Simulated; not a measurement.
# The cost of calculations on Al11N11H28

Al11N11H28 has 50 atoms, and is taken here as neutral and with spin multiplicity 1. A run at the RPA@PBE/def2-SVP level (492 basis functions) took 21 s, on one NVIDIA H100 GPU and 2 threads of an AMD EPYC 7R13 (Zen 3), building on an earlier run. Every run below took under a minute.

Neighbour distances: Al–Al 2.99 Å, Al–N 1.88 to 1.99 Å, Al–H 1.60 to 1.63 Å, N–H 1.03 to 1.04 Å. Single points, computed with an electronic-structure code. Settings: no search from other starts; started from an earlier run. Each run used one NVIDIA H100 GPU and 2 threads of an AMD EPYC 7R13 (Zen 3).

| Method | Basis | Energy (hartree) | Correlation energy (hartree) | HOMO–LUMO gap (eV) | Dipole (D) | Wall time | Notes |
| --- | --- | --- | --- | --- | --- | --- | --- |
| BLYP-D4 | def2-TZVP (916 functions) | −3287.27077 | – | 4.56 | – | 19 s | density fitting |
| PBE-D4 | def2-TZVP (916 functions) | −3285.12124 | – | 4.60 | – | 20 s | density fitting |
| B97M-V | def2-TZVP (916 functions) | −3286.66321 | – | 5.09 | – | 25 s | density fitting |
| r²SCAN-D4 | def2-TZVP (916 functions) | −3286.77004 | – | 5.43 | 4.79 | 24 s | density fitting; also forces |
| B3LYP-D4 | def2-TZVP (916 functions) | −3287.72814 | – | 6.14 | 4.82 | 24 s | density fitting; also forces |
| PBE0-D4 | def2-TZVP (916 functions) | −3285.44210 | – | 6.59 | – | 22 s | density fitting |
| MP2 | def2-SVP (492 functions) | −3278.87152 | −2.66460 | – | – | 18 s | 66 frozen orbitals |
| RPA@PBE | def2-SVP (492 functions) | −3280.38958 | −4.40075 | – | – | 21 s | 66 frozen orbitals |

No ratio to PBE-D4/def2-TZVP is drawn for the higher levels, because of different settings or a start from an earlier run. A busy host probably lengthened these runs.

Another geometry was used too. Neighbour distances: Al–Al 2.87 to 3.02 Å, Al–N 1.80 to 1.91 Å, Al–H 1.53 to 1.56 Å, N–H 0.99 to 1.00 Å. The geometry need not be a minimum. Single point, computed with an electronic-structure code. Settings: STO-3G (182 functions); no search from other starts. CCSD(T) (66 frozen orbitals) took 16 s on one NVIDIA H100 GPU and 2 threads of an AMD EPYC 7R13 (Zen 3). Result: energy −3239.40972 hartree, correlation energy −1.09933 hartree.

A busy host probably lengthened the run of CCSD(T).

The RPA@PBE/def2-SVP run was launched with `dft run in.yaml --threads 2 --pin off --events-out ev --progress --plain --max-ram 32768MiB --backend cuda --devices 0, --max-vram 18GiB`.

Times are wall-clock times, each measured once on a host shared with other jobs, which makes it rough. Other jobs may have used the GPU too. The program was a development build of December 2026, and later builds may differ in speed. Results belong to these settings; their convergence is not shown here.
